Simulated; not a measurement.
# C4H4Mg at 4 levels of theory: results, times and hardware

C4H4Mg has 9 atoms, and is taken here as neutral and with spin multiplicity 1. A run at the CCSD(T)/def2-SVP level (94 basis functions) needed 33 s, on 1 thread of an Intel Xeon at 2.5 GHz (Skylake/Cascade Lake). Every run below took under a minute.

Neighbour distances: Mg–C 2.08 to 2.58 Å, C–C 1.36 to 1.52 Å, C–H 1.10 to 1.11 Å. Single points, run with an electronic-structure code. Each run used 1 thread of an Intel Xeon at 2.5 GHz (Skylake/Cascade Lake).

| Method | Basis | Energy (hartree) | Correlation energy (hartree) | HOMO–LUMO gap (eV) | Dipole (D) | Wall time | Notes |
| --- | --- | --- | --- | --- | --- | --- | --- |
| PBE0 | def2-TZVPD (219 functions) | −354.56718 | – | 4.01 | 3.68 | 27 s | also forces |
| MP2 | def2-TZVPP (212 functions) | −354.19463 | −0.83679 | – | – | 25 s | 5 frozen orbitals |
| CCSD(T) | def2-SVP (94 functions) | −353.73876 | −0.62481 | – | – | 33 s | 5 frozen orbitals |

No ratio to PBE0/def2-TZVPD is drawn for MP2/def2-TZVPP or CCSD(T)/def2-SVP, since the runs differ in settings.

Another geometry was used too. Neighbour distances: Mg–C 2.07 to 2.64 Å, C–C 1.33 to 1.48 Å, C–H 1.09 Å. Single point, run with an electronic-structure code. Settings: def2-SVP (94 functions); no search from other starts. r²SCAN-D4 took 6.7 s on 1 thread of an Intel Xeon at 2.5 GHz (Skylake/Cascade Lake). Result: energy −354.49960 hartree.

The CCSD(T)/def2-SVP run was launched with `dft run input.yaml --threads 1 --pin off --max-ram 2610MiB --events-out events.jsonl --progress --plain --runs-dir runs`.

Times are wall-clock times, each measured once on a host shared with other jobs, which makes it rough. The program was a development build of December 2026, and later builds may differ in speed. Unless noted, its times include a search for a lower state from other starts. Results belong to these settings; their convergence is not shown here.
